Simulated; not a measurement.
# What r²SCAN and CCSD(T) cost for C3H9AlOS

C3H9AlOS has 15 atoms, and is taken here as neutral and with spin multiplicity 1. A run at the CCSD(T)/def2-SVP level (137 basis functions) needed 45 s, on 2 threads of an Intel Xeon at 2.5 GHz (Skylake/Cascade Lake).

Neighbour distances include: Al–S 2.62 Å, C–S 1.88 Å, Al–O 1.71 Å, Al–C 1.95 Å. Single points, computed with an electronic-structure code. Each run used 2 threads of an Intel Xeon at 2.5 GHz (Skylake/Cascade Lake).

| Method | Basis | Energy (hartree) | Correlation energy (hartree) | Wall time | Notes |
| --- | --- | --- | --- | --- | --- |
| MP2 | def2-TZVPP (334 functions) | −834.33091 | −1.02417 | 32 s | 14 frozen orbitals |
| CCSD(T) | def2-SVP (137 functions) | −833.76467 | −0.90575 | 45 s | 14 frozen orbitals |

No cost ratio is given, since the runs differ in settings.

Another geometry was used too. Neighbour distances include: Al–S 2.54 Å, C–S 1.88 Å, Al–O 1.65 Å, Al–C 1.98 to 2.01 Å. Single point, computed with an electronic-structure code. Settings: def2-SVP (137 functions); no search from other starts. r²SCAN-D4 took 6.0 s on 2 threads of an Intel Xeon at 2.5 GHz (Skylake/Cascade Lake). Result: energy −835.11528 hartree, HOMO–LUMO gap 5.36 eV.

The CCSD(T)/def2-SVP run was launched with `dft run input.yaml --threads 2 --pin off --max-ram 5220MiB --events-out events.jsonl --progress --plain --runs-dir runs`.

Times are wall-clock times, each measured once on a shared host, where other jobs can slow it. The program was a development build of December 2026, and later builds may differ in speed. Unless noted, its times include a search for a lower state from other starts. The results hold for the settings shown, and need not be converged.
